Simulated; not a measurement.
The cost of calculations on C2H4BClGe

C2H4BClGe has 9 atoms, and is taken here as neutral and with spin multiplicity 1. A run at the CCSD(T)/def2-TZVPP level (239 basis functions) took 3.3 min, on 4 threads of an Arm Neoverse V1. Every run below took under five minutes.

Neighbour distances include: Ge–Cl 2.13 Å, Ge–C 1.91 to 2.00 Å, B–Ge 2.37 Å, C–C 1.31 Å. Single points, run with an electronic-structure code. Each one ran with 4 threads of an Arm Neoverse V1.

Method     Basis                       Energy (hartree)  Correlation energy (hartree)  HOMO–LUMO gap (eV)  Dipole (D)  Wall time  Notes
BLYP-D4    def2-TZVPP (239 functions)  −2640.69800       –                             3.69                –           2.9 s
revPBE-D4  def2-TZVPP (239 functions)  −2640.43075       –                             3.82                –           2.7 s
B97M-V     def2-TZVPP (239 functions)  −2640.19011       –                             4.24                –           13 s
r²SCAN-D4  def2-TZVPP (239 functions)  −2640.57897       –                             4.19                2.35        6.5 s      also forces
HSE06-D4   def2-TZVPP (239 functions)  −2640.12631       –                             4.97                –           4.5 s
PBE0-D4    def2-TZVPP (239 functions)  −2640.14005       –                             5.73                –           4.3 s
ωB97X-V    def2-TZVPP (239 functions)  −2640.38716       –                             9.98                –           10 s
B2PLYP     def2-TZVPP (239 functions)  −2640.08111       –                             –                   –           7.5 s      17 frozen orbitals
MP2        def2-QZVPP (450 functions)  −2638.84006       −1.17009                      –                   –           29 s       17 frozen orbitals
RPA@PBE    def2-TZVPP (239 functions)  −2638.93461       −1.39097                      –                   –           6.5 s      17 frozen orbitals
CCSD(T)    def2-TZVPP (239 functions)  −2638.54872       −0.93759                      –                   –           3.3 min    17 frozen orbitals

At the same numerical settings on the same kind of machine, B2PLYP/def2-TZVPP took about 2.6 times as long as BLYP-D4/def2-TZVPP, RPA@PBE/def2-TZVPP about 2.3 times and CCSD(T)/def2-TZVPP about 70 times. No ratio to BLYP-D4/def2-TZVPP is drawn for r²SCAN-D4/def2-TZVPP or MP2/def2-QZVPP, since the runs differ in settings.

The CCSD(T)/def2-TZVPP run was launched with:
    dft run in.yaml --threads 4 --pin off --events-out ev --progress --plain --max-ram 10444MiB

Each time is the wall time of a single run on a host shared with other jobs, which makes it rough. The program was a development build of December 2026, and later builds may differ in speed. Unless noted, its times include a search for a lower state from other starts. Results belong to these settings; their convergence is not shown here.
